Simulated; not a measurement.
# Timings for AlSi2H7SO: PBE0 and B3LYP

AlSi2H7SO has 12 atoms, and is taken here as neutral and with spin multiplicity 1. A geometry optimisation at the B3LYP/def2-SVP level (121 basis functions) finished in 2.4 min, on 2 threads of an Arm Neoverse V1.

Neighbour distances at the start include: Si–S 2.12 Å, Si–Si 2.77 Å, Al–Si 2.30 Å, Si–O 1.71 to 1.72 Å. Geometry optimisations, run with an electronic-structure code.

| Method | Basis | Energy (hartree) | Dipole (D) | Wall time | Hardware | Notes |
| --- | --- | --- | --- | --- | --- | --- |
| B3LYP | def2-SVP (121 functions) | −1298.75717 | 1.00 | 2.4 min | 2 threads, Arm Neoverse V1 |  |
| PBE0 | STO-3G (48 functions) | −1283.43615 | 1.53 | 93 s | 1 thread, Intel Xeon Platinum 8488C (Sapphire Rapids) | no search from other starts |

No ratio is drawn from the two times, since the runs differ in hardware and settings.

The B3LYP/def2-SVP run was launched with `dft run input.yaml --threads 2 --pin off --max-ram 3072MiB --backend cpu --events-out ev --progress --plain --runs-dir out`.

Each time is the wall time of a single run on a host shared with other jobs, which makes it rough. The times of the program are those of a development build of December 2026. Unless noted, its times include a search for a lower state from other starts. The results hold for the settings shown, and need not be converged.
